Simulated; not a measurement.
# How long does PBE0 take for Li6?

Li6 has 6 atoms, and is taken here as neutral and with spin multiplicity 3, which need not be its ground state. A run at the PBE0/def2-TZVPD level (102 basis functions) finished in 3.2 s, on 4 threads of an Arm Neoverse V2.

Neighbour distances: Li–Li 2.91 to 3.18 Å. Single points, computed with an electronic-structure code. Settings: def2-TZVPD (102 functions); unrestricted; no search from other starts. Each one ran with 4 threads of an Arm Neoverse V2.
- PBE (started from an earlier run): 2.3 s; energy −44.94137 hartree
- r²SCAN (started from an earlier run): 4.7 s; energy −45.04366 hartree
- PBE0: 3.2 s; energy −44.96450 hartree

No ratio to PBE is drawn for r²SCAN or PBE0, because of different settings or a start from an earlier run.

The PBE0 run was launched with `dft run in.yaml --threads 4 --pin off --events-out ev --progress --plain --max-ram 3916MiB`.

Each time is the wall time of a single run on a shared host, where other jobs can slow it. The program was a development build of December 2026, and later builds may differ in speed. The results hold for the settings shown, and need not be converged.
